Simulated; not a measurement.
# Timings for C3Ge2: PBE, CCSD(T) and more

C3Ge2 has 5 atoms, and is taken here as neutral and with spin multiplicity 1. A run at the CCSD(T)/def2-TZVPP level (189 basis functions) needed 24 s, on 4 threads of an Arm Neoverse V2, building on an earlier run.

Neighbour distances: Ge–Ge 2.87 Å, Ge–C 2.04 Å, C–C 1.43 Å. Single points, computed with an electronic-structure code. Settings: no search from other starts; started from an earlier run. Each one ran with 4 threads of an Arm Neoverse V2.
- BLYP-D4 (def2-TZVP, 189 functions): 1.6 s; energy −4268.27178 hartree, HOMO–LUMO gap 1.57 eV
- PBE-D4 (def2-TZVP, 189 functions; also forces): 1.9 s; energy −4267.41273 hartree, HOMO–LUMO gap 1.62 eV, dipole 2.33 D
- r²SCAN-D4 (def2-TZVP, 189 functions): 3.4 s; energy −4268.07613 hartree, HOMO–LUMO gap 1.87 eV
- PBE0-D4 (def2-TZVP, 189 functions): 3.3 s; energy −4267.49564 hartree, HOMO–LUMO gap 3.13 eV
- r²SCANh-D4 (def2-TZVP, 189 functions): 4.3 s; energy −4268.04721 hartree, HOMO–LUMO gap 2.44 eV
- CCSD(T) (def2-TZVPP, 189 functions; 21 frozen orbitals): 24 s; energy −4265.10702 hartree, correlation energy −0.98133 hartree

No ratio to PBE-D4/def2-TZVP is drawn for the higher levels, since the runs differ in settings.

The CCSD(T)/def2-TZVPP run was launched with `dft run in.yaml --threads 4 --pin off --events-out ev --progress --plain --max-ram 4787MiB`.

Each time is the wall time of a single run on a host shared with other jobs, which makes it rough. The program was a development build of December 2026, and later builds may differ in speed. Results belong to these settings; their convergence is not shown here.
